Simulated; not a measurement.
# C4H3F2NO2: results and run times by method

C4H3F2NO2 (SMILES FC(F)Oc1ccon1) has 12 atoms, and is taken here as neutral and with spin multiplicity 1. A run at the r²SCAN-D4/def2-SVP level (141 basis functions) needed 2.0 s, on 4 threads of an Arm Neoverse V1.

Neighbour distances include: C–F 1.33 to 1.36 Å, N–O 1.35 Å, C–O 1.33 to 1.36 Å, C–N 1.31 Å. Single points, run with an electronic-structure code. Hardware for each run: 4 threads of an Arm Neoverse V1.

| Method | Basis | Energy (hartree) | Wall time | Notes |
| --- | --- | --- | --- | --- |
| r²SCAN-D4 | def2-SVP (141 functions) | −558.35648 | 2.0 s | no search from other starts |
| HF | STO-3G (48 functions) | −548.82023 | 0.20 s |  |

No cost ratio is given, since the runs differ in settings.

The r²SCAN-D4/def2-SVP run was launched with `dft run input.yaml --threads 4 --pin off --max-ram 7830MiB --events-out events.jsonl --progress --plain --runs-dir runs`.

Each time is the wall time of a single run on a host shared with other jobs, which makes it rough. The times of the program are those of a development build of December 2026. Unless noted, its times include a search for a lower state from other starts. The results hold for the settings shown, and need not be converged.
